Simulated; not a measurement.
# What PBE and CCSD(T) cost for MgBH

MgBH has 3 atoms, and is taken here as neutral and with spin multiplicity 3, which need not be its ground state. A run at the CCSD(T)/def2-QZVPP level (150 basis functions) needed 10 s, on 4 threads of an Arm Neoverse V1.

Neighbour distances: Mg–B 2.25 Å, Mg–H 1.70 Å. The geometry need not be a minimum. Single points, computed with an electronic-structure code.

| Method | Basis | Energy (hartree) | Correlation energy (hartree) | Wall time | Hardware | Notes |
| --- | --- | --- | --- | --- | --- | --- |
| PBE | 6-31G (24 functions) | −225.13612 | – | 1.3 s | 1 thread, Arm Neoverse V2 | unrestricted |
| r²SCAN | 6-31G (24 functions) | −225.26477 | – | 3.9 s | 1 thread, Arm Neoverse V2 | unrestricted |
| HF | 6-31G (24 functions) | −224.69443 | – | 0.21 s | 1 thread, Arm Neoverse V2 | unrestricted |
| B3LYP | 6-31G (24 functions) | −225.33470 | – | 0.97 s | 1 thread, Arm Neoverse V2 | unrestricted |
| PBE0 | 6-31G (24 functions) | −225.16353 | – | 0.78 s | 1 thread, Arm Neoverse V2 | unrestricted |
| ωB97M-V | 6-31G (24 functions) | −225.27575 | – | 4.3 s | 1 thread, Arm Neoverse V2 | unrestricted |
| PBE-QIDH | 6-31G (24 functions) | −225.04532 | – | 1.1 s | 1 thread, Arm Neoverse V2 | 6 frozen orbitals; unrestricted |
| MP2 | cc-pVDZ (37 functions) | −224.79395 | −0.07285 | 0.09 s | 1 thread, Arm Neoverse V2 | 6 frozen orbitals; restricted open-shell; no search from other starts; density fitting |
| RPA@PBE | 6-31G (24 functions) | −224.80671 | −0.12603 | 2.0 s | 1 thread, Arm Neoverse V2 | 6 frozen orbitals; unrestricted |
| SC-NEVPT2(4,4) | 6-31G (24 functions) | −224.73800 | – | 0.54 s | 1 thread, Arm Neoverse V2 | frozen core; restricted open-shell |
| CCSD(T) | 6-31G (24 functions) | −224.75642 | −0.06199 | 0.57 s | 1 thread, Arm Neoverse V2 | 6 frozen orbitals; unrestricted |
| CCSD(T) | def2-QZVPP (150 functions) | −224.85709 | −0.12010 | 10 s | 4 threads, Arm Neoverse V1 | 6 frozen orbitals; unrestricted |
| CCSDT(Q) | 6-31G (24 functions) | −224.75719 | −0.06276 | 1.7 s | 1 thread, Arm Neoverse V2 | 6 frozen orbitals; unrestricted |
| CCSDTQ | 6-31G (24 functions) | −224.75722 | −0.06279 | 7.5 s | 1 thread, Arm Neoverse V2 | 6 frozen orbitals; unrestricted |
| full CI | 6-31G (24 functions) | −224.75722 | – | 1.3 s | 1 thread, Arm Neoverse V2 | 6 frozen orbitals; restricted open-shell |

No ratio to PBE/6-31G is drawn for the higher levels, because of different hardware or settings or searches for a lower state. CCSDTQ/6-31G lies 0.80 millihartree below CCSD(T)/6-31G.

The CCSD(T)/def2-QZVPP run was launched with `dft run in.yaml --threads 4 --pin off --events-out ev --progress --plain --max-ram 9574MiB`.

Times are wall-clock times, each measured once on a shared host, where other jobs can slow it. The program was a development build of December 2026, and later builds may differ in speed. Unless noted, its times include a search for a lower state from other starts. The results hold for the settings shown, and need not be converged.
